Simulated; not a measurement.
# How long does HSE06 take for LaSn23O47?

The system is a supercell of composition LaSn23O47. A run at the HSE06 level (71 atoms, 1×1×1 k mesh) needed 4.7 min, on 8 threads of an Intel Xeon Platinum 8375C (Ice Lake). Every run below took under five minutes.

Cell: 71 atoms, edges of 9.655, 9.655 and 9.714 Å, angles of 90°, 12.75 Å³ per atom. Single points with forces, computed with an electronic-structure code. Settings: spin-polarised; total moment held. Each one ran with 8 threads of an Intel Xeon Platinum 8375C (Ice Lake).

| Method | Basis | k mesh | Gap (eV) | Largest force (eV/Å) | Net moment (μB) | Wall time |
| --- | --- | --- | --- | --- | --- | --- |
| PBE | PAW (an earlier set), 420 eV | 1×1×1 shifted | 0.07 | 0.200 | 1.00 | 43 s |
| r²SCAN | PAW (an earlier set), 500 eV | 1×1×1 | 0.10 | 0.440 | 1.00 | 42 s |
| HSE06 | PAW (an earlier set), 420 eV | 1×1×1 | 0.34 | 0.475 | 1.00 | 4.7 min |

No ratio to PBE is drawn for r²SCAN or HSE06, since the runs differ in settings. At one k point in this cell, the results of HSE06 may be off.

The HSE06 run was launched with `dft run input.yaml --threads 8 --pin off --max-ram 19783MiB --backend cpu --events-out ev --progress --plain --runs-dir out`.

Each time is the wall time of a single run on a shared host, where other jobs can slow it. The times of the program are those of a development build of December 2026. With spin, its times can include a search for a lower state. Gaps lie between the cell's highest filled and lowest empty level on the k mesh. The results hold for the settings shown, and need not be converged.
